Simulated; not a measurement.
# SrSi: results and run times by method

The system is a crystal of composition SrSi. A run at the r²SCAN level (2 atoms, 10×10×10 k mesh) took 4.0 s, on 2 threads of an Arm Neoverse V2. Every run below took under ten seconds.

Cell: 2 atoms, space group Pm-3m, edges of 3.809 Å, angles of 90°, 27.63 Å³ per atom. Single points with forces, stress and populations, run with an electronic-structure code. Settings: a 10×10×10 k mesh; no spin polarisation. Each run used 2 threads of an Arm Neoverse V2.

| Method | Basis | Gap (eV) | Pressure (GPa) | Wall time | Notes |
| --- | --- | --- | --- | --- | --- |
| LDA | PAW, 420 eV | none | −3.2 | 1.5 s |  |
| PBEsol | PAW, 420 eV | none | −1.9 | 1.5 s |  |
| r²SCAN | PAW, 500 eV | none | 0.1 | 4.0 s | also fields on a grid |

No ratio to LDA is drawn for r²SCAN, since the runs differ in settings.

The r²SCAN run was launched with `dft run input.yaml --threads 2 --pin off --max-ram 2662MiB --backend cpu --events-out ev --progress --plain --runs-dir out`.

Each time is the wall time of a single run on a shared host, where other jobs can slow it. The program was a development build of December 2026, and later builds may differ in speed. Results belong to these settings; their convergence is not shown here.
